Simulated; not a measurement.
# How long does CCSD(T) take for C6H14Be?

C6H14Be has 21 atoms, and is taken here as neutral and with spin multiplicity 1. A run at the CCSD(T)/def2-SVP level (163 basis functions) finished in 14 s, on 4 threads of an Intel Xeon 6975P-C (Granite Rapids), building on an earlier run. Every run below took under a minute.

Neighbour distances: C–C 1.54 Å, Be–C 1.70 Å, C–H 1.11 to 1.12 Å. Single points, run with an electronic-structure code. Settings: no search from other starts; started from an earlier run. Each run used 4 threads of an Intel Xeon 6975P-C (Granite Rapids).

| Method | Basis | Energy (hartree) | Correlation energy (hartree) | HOMO–LUMO gap (eV) | Wall time | Notes |
| --- | --- | --- | --- | --- | --- | --- |
| PBE-D4 | def2-TZVP (289 functions) | −251.51788 | – | 5.03 | 2.2 s | also forces |
| r²SCAN-D4 | def2-TZVP (289 functions) | −251.72028 | – | 5.68 | 2.8 s |  |
| HF | def2-TZVP (289 functions) | −250.06254 | – | 11.87 | 1.6 s |  |
| CAM-B3LYP-D4 | def2-TZVP (289 functions) | −251.73701 | – | 9.08 | 3.1 s |  |
| PBE0-D4 | def2-TZVP (289 functions) | −251.57004 | – | 7.07 | 2.8 s |  |
| r²SCAN0-D4 | def2-TZVP (289 functions) | −251.70449 | – | 7.50 | 3.3 s |  |
| MP2 | def2-TZVP (289 functions) | −251.15961 | −1.09706 | – | 2.8 s | 6 frozen orbitals |
| CCSD(T) | def2-SVP (163 functions) | −250.82299 | −1.02424 | – | 14 s | 6 frozen orbitals |

No ratio to PBE-D4/def2-TZVP is drawn for the higher levels, since the runs differ in settings.

The CCSD(T)/def2-SVP run was launched with `dft run in.yaml --threads 4 --pin off --events-out ev --progress --plain --max-ram 4787MiB`.

Times are wall-clock times, each measured once on a host shared with other jobs, which makes it rough. The times of the program are those of a development build of December 2026. Results belong to these settings; their convergence is not shown here.
